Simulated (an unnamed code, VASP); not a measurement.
How long does G₀W₀@PBE take for RbNaF2?

The system is a crystal of composition RbNaF2. A run at the G₀W₀@PBE level (4 atoms, 4×4×4 k mesh) finished in 17 min in the unnamed code, on 2 threads of an Arm Neoverse N1.

Cell: 4 atoms, space group R-3m, edges of 6.409 Å, angles of 32.4°, 16.78 Å³ per atom. Single points, run with the unnamed code. Settings: no spin polarisation.

Method      Basis                                k mesh  Gap (eV)  Pressure (GPa)  Largest force (eV/Å)  Correlation energy (eV/atom)  Wall time  Hardware                                            Notes
PBE         PAW, 420 eV                          8×8×8   5.85      2.3             0.054                 –                             5.4 s      2 threads, Arm Neoverse N1                          also forces, stress and bands on a path
r²SCAN      PAW, 500 eV                          8×8×8   6.59      0.0             0.001                 –                             14 s       2 threads, Arm Neoverse N1                          also forces, stress and bands on a path
HSE06       PAW, 420 eV                          4×4×4   7.87      1.1             0.060                 –                             26 s       4 threads, AMD EPYC 7R43 (Zen 3)                    also forces, stress, bands on a path and fields on a grid
HSE06       PAW, 420 eV                          6×6×6   7.87      1.1             0.060                 –                             2.7 min    2 threads, Arm Neoverse V1                          also forces, stress and bands on a path
PBE0        PAW, 420 eV                          6×6×6   8.63      1.0             0.065                 –                             3.0 min    2 threads, Arm Neoverse V1                          also forces, stress, bands on a path and fields on a grid
RPA@PBE     norm-conserving potentials, 1320 eV  4×4×4   –         –               –                     −11.358                       15 min     1 × NVIDIA H100 + 2 threads, AMD EPYC 7R13 (Zen 3)  response to 255 eV, extrapolated
G₀W₀@HSE06  PAW, 420 eV                          4×4×4   10.17     –               –                     –                             8.8 min    2 threads, Arm Neoverse N1                          252 empty bands; screening to 140 eV; contour deformation
G₀W₀@LDA    PAW, 420 eV                          4×4×4   9.25      –               –                     –                             4.8 min    2 threads, Arm Neoverse N1                          252 empty bands; screening to 140 eV; contour deformation
G₀W₀@PBE    PAW, 420 eV                          4×4×4   9.37      –               –                     –                             17 min     2 threads, Arm Neoverse N1                          463 empty bands; screening to 210 eV; contour deformation

No ratio to PBE is drawn for the higher levels, since the runs differ in hardware or settings. The 10.17 eV of G₀W₀@HSE06 is a quasiparticle gap; its starting point has 7.87 eV.

The cell is the same as above. Single points, run with VASP 6.6.1. Settings: a 4×4×4 k mesh; no spin polarisation.

Method    Basis                                   Gap (eV)  Pressure (GPa)  Largest force (eV/Å)  Hardware                                 Notes
PBE       PAW (F, Na_pv, Rb_sv), 600 eV           5.83      2.2             0.042                 1 MPI rank, Intel Xeon (Emerald Rapids)  also forces and stress
r²SCAN    PAW (F, Na_pv, Rb_sv), 660 eV           6.60      −0.3            0.029                 1 MPI rank, Intel Xeon                   also forces and stress
HSE06     PAW (F, Na_pv, Rb_sv), 520 eV           7.85      1.1             0.053                 1 MPI rank, Intel Xeon                   also forces and stress
G₀W₀@LDA  PAW (F_GW, Na_sv_GW, Rb_sv_GW), 500 eV  9.31      –               –                     1 MPI rank, AMD EPYC 7R43 (Zen 3)        268 bands; screening to 140 eV; PRECFOCK = Fast

The 9.31 eV of G₀W₀@LDA is a quasiparticle gap; its starting point has 5.49 eV.

Starting cell: 4 atoms, space group R-3m, edges of 6.501 Å, angles of 32.8°, 17.94 Å³ per atom. Relaxation of cell and atoms, run with the unnamed code. Settings: plane waves to 500 eV with PAW; an 8×8×8 k mesh; no spin polarisation. r²SCAN took 43 s on 2 threads of an Arm Neoverse V1. Result: relaxed volume 16.78 Å³/atom, gap 6.59 eV.

The G₀W₀@PBE run was launched with:
    dft run input.yaml --threads 2 --pin off --max-ram 3686MiB --backend cpu --events-out ev --progress --plain --runs-dir out

Each time is the wall time of a single run on a host shared with other jobs, which makes it rough. Other jobs may have used the GPU too. The unnamed code was a development build of December 2026, and later builds may differ in speed. Gaps are read on the k mesh, which can miss the band edges. The results hold for the settings shown, and need not be converged.
